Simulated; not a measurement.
# The cost of calculations on Ru3Rh

The system is a crystal of composition Ru3Rh. A relaxation of cell and atoms at the r²SCAN level (4 atoms, 6×6×4 k mesh) finished in 56 s, on 1 thread of a virtual AMD Turin (Zen 5). Every run below took under a minute.

Starting cell: 4 atoms, space group P6/mmm, edges of 3.934, 3.934 and 4.152 Å, angles of 90°, 90° and 120°, 13.91 Å³ per atom. Relaxations of cell and atoms, run with an electronic-structure code. Settings: a 6×6×4 k mesh; no spin polarisation.

| Method | Basis | Relaxed volume (Å³/atom) | Gap (eV) | Wall time | Hardware |
| --- | --- | --- | --- | --- | --- |
| PBE | PAW, 420 eV | 19.50 | none | 25 s | 1 thread, Arm Neoverse V2 |
| r²SCAN | PAW, 500 eV | 19.06 | none | 56 s | 1 thread, virtual AMD Turin (Zen 5) |

No cost ratio is given, since the runs differ in hardware and settings.

The r²SCAN run was launched with `dft run input.yaml --threads 1 --pin off --max-ram 3072MiB --backend cpu --events-out ev --progress --plain --runs-dir out`.

Times are wall-clock times, each measured once on a host shared with other jobs, which makes it rough. The times of the program are those of a development build of December 2026. The results hold for the settings shown, and need not be converged.
